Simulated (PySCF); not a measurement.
# Timings for C2H7BN2O: PBE, B3LYP and more

C2H7BN2O (SMILES CB(N)NC=O) has 13 atoms, and is taken here as neutral and with spin multiplicity 1. An NMR calculation at the B3LYP/pcSseg-1 level (137 basis functions) finished in 15 s in PySCF, on 1 thread of an Arm Neoverse V1. Every run below took under a minute.

Neighbour distances include: C–O 1.21 Å, C–N 1.36 Å, B–N 1.39 to 1.47 Å, B–C 1.58 Å. NMR calculations, run with PySCF 2.14.0 (with in-house routines). Settings: pcSseg-1 (137 functions); density fitting.
- OPBE: 18 s on 1 thread of an Arm Neoverse V1; mean C shielding 106.6 ppm, mean H shielding 27.84 ppm, HOMO–LUMO gap 4.96 eV
- PBE: 18 s on 1 thread of an Arm Neoverse V1; mean C shielding 98.8 ppm, mean H shielding 27.85 ppm, HOMO–LUMO gap 4.90 eV
- B3LYP: 15 s on 1 thread of an Arm Neoverse V1; mean C shielding 95.4 ppm, mean H shielding 28.10 ppm, HOMO–LUMO gap 7.11 eV
- PBE0: 9.3 s on 1 thread of an Arm Neoverse V2; mean C shielding 100.4 ppm, mean H shielding 27.95 ppm, HOMO–LUMO gap 7.62 eV

At the same numerical settings on the same kind of machine, B3LYP took about 0.82 times as long as PBE. A ratio under one can come from fewer iterations or a quieter host. No ratio to PBE is drawn for PBE0, since the runs differ in hardware.

Times are wall-clock times, each measured once on a host shared with other jobs, which makes it rough. Results belong to these settings; their convergence is not shown here.
